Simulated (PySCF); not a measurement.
# Timings for C3H8OSeSi: PBE0 and B3LYP

C3H8OSeSi (SMILES [SiH3]OC1CC[Se]1) has 14 atoms, and is taken here as neutral and with spin multiplicity 1. A TDDFT calculation at the B3LYP/def2-SVPD level (212 basis functions) finished in 28 s in PySCF, on 1 thread of an Intel Xeon Platinum 8488C (Sapphire Rapids). Every run below took under a minute.

Neighbour distances include: C–Se 1.97 to 2.02 Å, Si–O 1.68 Å, C–O 1.38 Å, C–C 1.52 to 1.53 Å. TDDFT calculation with polarisability, computed with PySCF 2.14.0 (with in-house routines). Settings: def2-SVPD (212 functions); density fitting; continuum solvent, chloroform. B3LYP (6 singlets) took 28 s on 1 thread of an Intel Xeon Platinum 8488C (Sapphire Rapids). Result: lowest singlet excitation 3.85 eV, HOMO–LUMO gap 5.11 eV.

Another geometry was used too. Neighbour distances include: C–Se 1.98 to 2.03 Å, Si–O 1.63 Å, C–O 1.35 Å, C–C 1.53 Å. TDDFT calculation with polarisability, run with PySCF 2.14.0 (with in-house routines). Settings: def2-SVPD (212 functions); density fitting. PBE0 (6 singlets and 2 triplets) took 27 s on 1 thread of an Arm Neoverse V2. Result: lowest singlet excitation 3.76 eV, HOMO–LUMO gap 5.34 eV.

Times are wall-clock times, each measured once on a host shared with other jobs, which makes it rough. Results belong to these settings; their convergence is not shown here.
